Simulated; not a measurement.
# Timings for C2H6Cl2S2Zr: PBE, CCSD(T) and more

C2H6Cl2S2Zr has 13 atoms, and is taken here as neutral and with spin multiplicity 1. A run at the CCSD(T)/def2-SVP level (161 basis functions) needed 67 s, on 4 threads of an Arm Neoverse V1, building on an earlier run. Every run below took under five minutes.

Neighbour distances include: Zr–Cl 2.37 Å, Zr–S 2.40 Å, Zr–C 2.84 to 2.85 Å, C–S 1.84 Å. Single points, run with an electronic-structure code. Settings: no search from other starts; core potential. Each run used 4 threads of an Arm Neoverse V1.

| Method | Basis | Energy (hartree) | Correlation energy (hartree) | HOMO–LUMO gap (eV) | Dipole (D) | Wall time | Notes |
| --- | --- | --- | --- | --- | --- | --- | --- |
| PBE-D4 | def2-TZVP (286 functions) | −1843.20541 | – | 3.30 | – | 5.5 s | started from an earlier run |
| r²SCAN-D4 | def2-TZVP (286 functions) | −1843.87522 | – | 3.72 | – | 12 s | started from an earlier run |
| HF | def2-TZVP (286 functions) | −1840.14970 | – | 11.55 | – | 7.5 s | started from an earlier run |
| B3LYP-D3(BJ) | def2-mTZVP (177 functions) | −1844.07036 | – | – | – | 2.5 s | density fitting |
| LC-ωPBE | def2-TZVP (286 functions) | −1843.47294 | – | 10.09 | – | 8.0 s | started from an earlier run |
| PBE0-D4 | def2-TZVP (286 functions) | −1843.32655 | – | 5.29 | 0.73 | 17 s | started from an earlier run; also forces |
| PBE-QIDH | def2-TZVP (286 functions) | −1842.88451 | – | – | – | 15 s | 22 frozen orbitals; started from an earlier run |
| MP2 | def2-TZVP (286 functions) | −1841.53064 | −1.38093 | – | – | 9.5 s | 22 frozen orbitals; started from an earlier run |
| RPA@PBE | def2-TZVP (286 functions) | −1842.27390 | −2.22651 | – | – | 13 s | 22 frozen orbitals; started from an earlier run |
| CCSD(T) | def2-SVP (161 functions) | −1840.64638 | −1.18136 | – | – | 67 s | 22 frozen orbitals; started from an earlier run |

No ratio to PBE-D4/def2-TZVP is drawn for the higher levels, because of different settings or a start from an earlier run.

The CCSD(T)/def2-SVP run was launched with `dft run in.yaml --threads 4 --pin off --events-out ev --progress --plain --max-ram 4787MiB`.

Each time is the wall time of a single run on a host shared with other jobs, which makes it rough. The times of the program are those of a development build of December 2026. The results hold for the settings shown, and need not be converged.
